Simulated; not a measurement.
# The cost of calculations on C2FeO2

C2FeO2 has 5 atoms, and is taken here with a charge of −1 and with spin multiplicity 2. A run at the PBE0-D4/def2-SVPD level (120 basis functions) finished in 54 s, on 4 threads of an Intel Xeon at 2.5 GHz (Skylake/Cascade Lake).

Neighbour distances: Fe–C 1.80 Å, C–O 1.17 Å. Single points, computed with an electronic-structure code. Settings: unrestricted. Each one ran with 4 threads of an Intel Xeon at 2.5 GHz (Skylake/Cascade Lake).

| Method | Basis | Energy (hartree) | Wall time | Notes |
| --- | --- | --- | --- | --- |
| LDA | def2-TZVPPD | −1486.34365 | 38 s |  |
| PBE-D4 | def2-TZVPPD | −1490.06463 | 1.8 min |  |
| r²SCAN-D4 | def2-TZVPPD | −1490.38321 | 3.3 min |  |
| B3LYP-D4 | def2-TZVPPD | −1490.53145 | 3.6 min |  |
| PBE0-D4 | def2-SVPD (120 functions) | −1489.58371 | 54 s |  |
| ωB97M-V | def2-TZVPPD | −1490.33989 | 10 min |  |
| B2PLYP | def2-TZVPPD | −1490.15787 | 4.1 min | 9 frozen orbitals |

No ratio to PBE-D4/def2-TZVPPD is drawn for the higher levels, because of different settings or searches for a lower state. ⟨S²⟩ of the unrestricted determinant reaches 2.83, against 0.75 for a pure spin state.

The PBE0-D4/def2-SVPD run was launched with `dft run input.yaml --threads 4 --pin off --max-ram 10240MiB --backend cpu --events-out ev --progress --plain --runs-dir out`.

Each time is the wall time of a single run on a host shared with other jobs, which makes it rough. The times of the program are those of a development build of December 2026. Unless noted, its times include a search for a lower state from other starts. Results belong to these settings; their convergence is not shown here.
